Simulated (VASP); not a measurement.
# Timings for Cu2Se2F: LDA and r²SCAN

The system is a crystal of composition Cu2Se2F. A run at the r²SCAN level (10 atoms, 6×6×6 k mesh) finished in 47 min in VASP, with 1 MPI rank on an Intel Xeon.

Cell: 10 atoms, space group Fddd, edges of 6.151, 6.151 and 6.190 Å, angles of 112°, 112° and 104.3°, 17.99 Å³ per atom. Single points with forces and stress, run with VASP 6.6.1. Settings: no spin polarisation.
- LDA (plane waves to 600 eV with PAW (Cu, F, Se); 4×4×4 mesh): 4.7 min with 1 MPI rank on an AMD EPYC (Zen 5); no gap, pressure 1.0 GPa, largest force 0.876 eV/Å
- r²SCAN (plane waves to 660 eV with PAW (Cu, F, Se); 6×6×6 mesh): 47 min with 1 MPI rank on an Intel Xeon; no gap, pressure 5.8 GPa, largest force 1.110 eV/Å

No cost ratio is given, since the runs differ in hardware and settings. The forces show that the atoms are well away from equilibrium. The time of r²SCAN includes a first step with PBE, which took 14 min.

Each step of the r²SCAN run was launched with `mpirun -np 1 vasp_std > vasp.out`.

Times are wall-clock times, each measured once on a host shared with other jobs, which makes it rough. The results hold for the settings shown, and need not be converged.
